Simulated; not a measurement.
What PBE and PBE0 cost for C8H14O6V

C8H14O6V has 29 atoms, and is taken here with a charge of −1 and with spin multiplicity 3, which need not be its ground state. A run at the PBE0-D4/def2-TZVP level (563 basis functions) took 8.0 s, on one NVIDIA H100 GPU and 2 threads of an AMD EPYC 7R13 (Zen 3). Every run below took under a minute.

Neighbour distances include: V–O 1.98 to 2.19 Å, C–O 1.28 to 1.44 Å, C–C 1.41 Å, O–H 0.98 Å. Single points, computed with an electronic-structure code. Settings: def2-TZVP (563 functions); unrestricted; no search from other starts; density fitting. Each run used one NVIDIA H100 GPU and 2 threads of an AMD EPYC 7R13 (Zen 3).

Method     Energy (hartree)  Wall time  Notes
PBE-D4     −1708.00291       8.1 s      started from an earlier run
r²SCAN-D4  −1708.66005       12 s       started from an earlier run
PBE0-D4    −1708.00945       8.0 s

No ratio to PBE-D4 is drawn for r²SCAN-D4 or PBE0-D4, because of different settings or a start from an earlier run. The highest filled level lies above zero in at least one run, where the extra charge is then held only by the finite basis. ⟨S²⟩ of the unrestricted determinant reaches 2.81, against 2.00 for a pure spin state.

The PBE0-D4 run was launched with:
    dft run in.yaml --threads 2 --pin off --events-out ev --progress --plain --max-ram 20480MiB --backend cuda --devices 0, --max-vram 18GiB

Each time is the wall time of a single run on a host shared with other jobs, which makes it rough. Other jobs may have used the GPU too. The times of the program are those of a development build of December 2026. Results belong to these settings; their convergence is not shown here.
